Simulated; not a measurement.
# What r²SCAN and CCSD(T) cost for C5H4N2O2

C5H4N2O2 (SMILES O=Cc1cnn(C=O)c1) has 13 atoms, and is taken here as neutral and with spin multiplicity 1. A run at the CCSD(T)/def2-SVP level (146 basis functions) finished in 3.3 min, on 2 threads of an AMD EPYC (Zen 3). Every run below took under five minutes.

Neighbour distances include: C–O 1.20 to 1.21 Å, N–N 1.36 Å, C–N 1.32 to 1.41 Å, C–C 1.38 to 1.47 Å. Single points, run with an electronic-structure code. Each run used 2 threads of an AMD EPYC (Zen 3).
- MP2 (def2-TZVPP, 335 functions; 9 frozen orbitals): 47 s; energy −452.05750 hartree, correlation energy −1.62500 hartree
- CCSD(T) (def2-SVP, 146 functions; 9 frozen orbitals): 3.3 min; energy −451.31863 hartree, correlation energy −1.40532 hartree

No cost ratio is given, since the runs differ in settings.

Another geometry was used too. Neighbour distances include: C–O 1.19 to 1.20 Å, N–N 1.35 Å, C–N 1.30 to 1.39 Å, C–C 1.38 to 1.46 Å. Single point, run with an electronic-structure code. Settings: def2-SVP (146 functions); no search from other starts. r²SCAN-D4 took 4.5 s on 2 threads of an AMD EPYC (Zen 3). Result: energy −452.27594 hartree, HOMO–LUMO gap 3.27 eV.

The CCSD(T)/def2-SVP run was launched with `dft run input.yaml --threads 2 --pin off --max-ram 5220MiB --events-out events.jsonl --progress --plain --runs-dir runs`.

Each time is the wall time of a single run on a host shared with other jobs, which makes it rough. The times of the program are those of a development build of December 2026. Unless noted, its times include a search for a lower state from other starts. Results belong to these settings; their convergence is not shown here.
